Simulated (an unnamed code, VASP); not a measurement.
# KTlSe2: results and run times by method

The system is a crystal of composition KTlSe2. A relaxation of cell and atoms at the r²SCAN+rVV10 level (4 atoms, 6×6×6 k mesh) needed 48 s in the unnamed code, on 2 threads of an Arm Neoverse V2.

Starting cell: 4 atoms, space group R-3m, edges of 7.945 Å, angles of 30.3°, 28.29 Å³ per atom. Relaxation of cell and atoms, computed with the unnamed code. Settings: plane waves to 500 eV with PAW; a 6×6×6 k mesh; no spin polarisation. r²SCAN+rVV10 took 48 s on 2 threads of an Arm Neoverse V2. Result: relaxed volume 28.37 Å³/atom, gap 0.62 eV.

The cell is the same as at the start above. Single point with forces, stress and fields on a grid, computed with VASP 6.6.1. Settings: plane waves to 500 eV with PAW (K_sv, Se, Tl_d); a 6×6×6 k mesh; no spin polarisation. PBEsol result: gap 0.27 eV, pressure 0.1 GPa.

The r²SCAN+rVV10 run was launched with `dft run input.yaml --threads 2 --pin off --max-ram 2211MiB --backend cpu --events-out ev --progress --plain --runs-dir out`.

Each time is the wall time of a single run on a host shared with other jobs, which makes it rough. The times of the unnamed code are those of a development build of December 2026. Gaps are read on the k mesh, which can miss the band edges. Results belong to these settings; their convergence is not shown here.
